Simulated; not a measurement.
# CH3FOSn: results and run times by method

CH3FOSn (SMILES O[CH2][Sn][F]) has 7 atoms, and is taken here as neutral and with spin multiplicity 1. A run at the CCSD(T)/def2-TZVP level (161 basis functions) took 2.7 min, on 2 threads of an AMD EPYC (Zen 3). Every run below took under five minutes.

Neighbour distances include: Sn–F 2.06 Å, Sn–C 2.29 Å, C–O 1.44 Å, O–H 0.96 Å. Single points, run with an electronic-structure code. Each run used 2 threads of an AMD EPYC (Zen 3).
- r²SCAN-D4 (def2-SVP, 83 functions; no search from other starts; core potential): 3.9 s; energy −429.07820 hartree
- HF (STO-3G, 45 functions): 1.8 s; energy −6174.26424 hartree

No cost ratio is given, since the runs differ in settings.

Another geometry was used too. Neighbour distances include: Sn–F 1.97 Å, Sn–C 2.21 Å, C–O 1.41 Å, O–H 0.96 Å. Single point, computed with an electronic-structure code. Settings: def2-TZVP (161 functions); core potential. CCSD(T) (7 frozen orbitals) took 2.7 min on 2 threads of an AMD EPYC (Zen 3). Result: energy −428.37008 hartree, correlation energy −1.00030 hartree.

The CCSD(T)/def2-TZVP run was launched with `dft run input.yaml --threads 2 --pin off --max-ram 4350MiB --events-out events.jsonl --progress --plain --runs-dir runs`.

Times are wall-clock times, each measured once on a shared host, where other jobs can slow it. The times of the program are those of a development build of December 2026. Unless noted, its times include a search for a lower state from other starts. Results belong to these settings; their convergence is not shown here.
